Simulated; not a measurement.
# How long does r²SCAN take for C5H10Ge?

C5H10Ge (SMILES C=C[C]([GeH3])=CC) has 16 atoms, and is taken here as neutral and with spin multiplicity 1. A run at the r²SCAN-D4/def2-SVP level (152 basis functions) needed 6.0 s, on 2 threads of an Intel Xeon at 2.5 GHz (Skylake/Cascade Lake). Every run below took under ten seconds.

Neighbour distances: Ge–C 1.96 Å, C–C 1.33 to 1.49 Å, Ge–H 1.49 to 1.50 Å, C–H 1.08 to 1.09 Å. Single points, run with an electronic-structure code. Each run used 2 threads of an Intel Xeon at 2.5 GHz (Skylake/Cascade Lake).

| Method | Basis | Energy (hartree) | HOMO–LUMO gap (eV) | Wall time | Notes |
| --- | --- | --- | --- | --- | --- |
| r²SCAN-D4 | def2-SVP (152 functions) | −2272.96379 | 4.19 | 6.0 s | no search from other starts |
| HF | STO-3G (53 functions) | −2244.54533 | – | 1.3 s |  |

No ratio is drawn from the two times, since the runs differ in settings.

The r²SCAN-D4/def2-SVP run was launched with `dft run input.yaml --threads 2 --pin off --max-ram 5220MiB --events-out events.jsonl --progress --plain --runs-dir runs`.

Each time is the wall time of a single run on a shared host, where other jobs can slow it. The times of the program are those of a development build of December 2026. Unless noted, its times include a search for a lower state from other starts. The results hold for the settings shown, and need not be converged.
